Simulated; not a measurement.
# What revPBE and ωB97X cost for ZnB2HOI

ZnB2HOI has 6 atoms, and is taken here with a charge of −1 and with spin multiplicity 2. A run at the ωB97X/def2-mTZVP level (134 basis functions) needed 51 s, on 4 threads of an Intel Xeon at 2.6 GHz.

Neighbour distances: B–I 2.07 Å, Zn–B 2.16 to 2.18 Å, B–O 1.48 to 1.53 Å, B–H 1.19 Å. The geometry need not be a minimum. Single point with forces, run with an electronic-structure code. Settings: def2-mTZVP (134 functions); unrestricted; core potential. ωB97X took 51 s on 4 threads of an Intel Xeon at 2.6 GHz. Result: energy −2202.63368 hartree.

Another geometry was used too. Neighbour distances: B–I 2.23 Å, Zn–B 2.16 to 2.26 Å, B–O 1.26 to 1.36 Å, B–H 1.17 Å. The geometry need not be a minimum. Single point with forces, run with an electronic-structure code. Settings: def2-mTZVP (134 functions); restricted open-shell; scalar-relativistic; core potential. revPBE-D3(BJ) took 11 s on 4 threads of an Intel Xeon at 2.6 GHz. Result: energy −2215.73350 hartree.

The ωB97X run was launched with `dft run in.yaml --threads 4 --pin off --events-out ev --progress --plain --max-ram 10444MiB`.

Each time is the wall time of a single run on a host shared with other jobs, which makes it rough. The times of the program are those of a development build of December 2026. Unless noted, its times include a search for a lower state from other starts. The results hold for the settings shown, and need not be converged.
